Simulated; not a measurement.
# The cost of calculations on C39H42

C39H42 has 81 atoms, and is taken here as neutral and with spin multiplicity 3, which need not be its ground state. A run at the PBE0-D4/def2-SVP level (756 basis functions) needed 25 s, on one NVIDIA H100 GPU and 5 threads of an AMD EPYC 7R13 (Zen 3).

Neighbour distances: C–C 1.53 to 1.59 Å, C–H 1.11 Å. Single points, computed with an electronic-structure code. Settings: def2-SVP (756 functions); unrestricted; no search from other starts; density fitting. Each one ran with one NVIDIA H100 GPU and 5 threads of an AMD EPYC 7R13 (Zen 3).

| Method | Energy (hartree) | Wall time | Notes |
| --- | --- | --- | --- |
| PBE-D4 | −1508.48102 | 22 s | started from an earlier run |
| PBE0-D4 | −1508.69843 | 25 s |  |

No ratio is drawn from the two times, since the runs differ in settings.

The PBE0-D4 run was launched with `dft run in.yaml --threads 5 --pin off --events-out ev --progress --plain --max-ram 66560MiB --backend cuda --devices 0, --max-vram 37GiB`.

Each time is the wall time of a single run on a shared host, where other jobs can slow it. Other jobs may have used the GPU too. The times of the program are those of a development build of December 2026. Results belong to these settings; their convergence is not shown here.
